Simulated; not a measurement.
# What HF and r²SCAN cost for C4H10N

C4H10N (SMILES C[NH2+]C1CC1) has 15 atoms, and is taken here with a charge of +1 and with spin multiplicity 1. A run at the r²SCAN-D4/def2-SVP level (120 basis functions) needed 2.2 s, on 2 threads of an Intel Xeon at 2.7 GHz. Every run below took under ten seconds.

Neighbour distances: C–N 1.48 Å, C–C 1.50 Å, N–H 1.03 Å, C–H 1.08 to 1.09 Å. Single points, run with an electronic-structure code. Each run used 2 threads of an Intel Xeon at 2.7 GHz.

| Method | Basis | Energy (hartree) | Wall time | Notes |
| --- | --- | --- | --- | --- |
| r²SCAN-D4 | def2-SVP (120 functions) | −212.62987 | 2.2 s | no search from other starts |
| HF | STO-3G (35 functions) | −208.99404 | 0.33 s |  |

No ratio is drawn from the two times, since the runs differ in settings.

The r²SCAN-D4/def2-SVP run was launched with `dft run input.yaml --threads 2 --pin off --max-ram 4350MiB --events-out events.jsonl --progress --plain --runs-dir runs`.

Times are wall-clock times, each measured once on a host shared with other jobs, which makes it rough. The program was a development build of December 2026, and later builds may differ in speed. Unless noted, its times include a search for a lower state from other starts. The results hold for the settings shown, and need not be converged.
